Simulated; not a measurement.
C3H8AlBrO at 3 levels of theory: results, times and hardware

C3H8AlBrO (SMILES CO[CH2][Al]([CH3])[Br]) has 14 atoms, and is taken here as neutral and with spin multiplicity 1. A run at the CCSD(T)/def2-SVP level (146 basis functions) finished in 94 s, on 2 threads of an Intel Xeon at 2.5 GHz (Skylake/Cascade Lake). Every run below took under five minutes.

Neighbour distances: Al–Br 2.29 Å, Al–C 1.96 to 2.00 Å, C–O 1.40 to 1.43 Å, C–H 1.11 to 1.13 Å. Single points, computed with an electronic-structure code. Hardware for each run: 2 threads of an Intel Xeon at 2.5 GHz (Skylake/Cascade Lake).

Method   Basis                       Energy (hartree)  Correlation energy (hartree)  Wall time  Notes
MP2      def2-TZVPP (326 functions)  −3008.71148       −1.11410                      39 s       18 frozen orbitals
CCSD(T)  def2-SVP (146 functions)    −3007.96175       −0.98597                      94 s       18 frozen orbitals

No ratio is drawn from the two times, since the runs differ in settings.

Another geometry was used too. Neighbour distances: Al–Br 2.28 Å, Al–C 1.98 to 2.01 Å, C–O 1.38 to 1.45 Å, C–H 1.09 to 1.12 Å. Single point, run with an electronic-structure code. Settings: def2-SVP (146 functions); no search from other starts. r²SCAN-D4 took 6.9 s on 2 threads of an Intel Xeon at 2.5 GHz (Skylake/Cascade Lake). Result: energy −3010.31155 hartree, HOMO–LUMO gap 4.49 eV.

The CCSD(T)/def2-SVP run was launched with:
    dft run input.yaml --threads 2 --pin off --max-ram 5220MiB --events-out events.jsonl --progress --plain --runs-dir runs

Each time is the wall time of a single run on a shared host, where other jobs can slow it. The program was a development build of December 2026, and later builds may differ in speed. Unless noted, its times include a search for a lower state from other starts. Results belong to these settings; their convergence is not shown here.
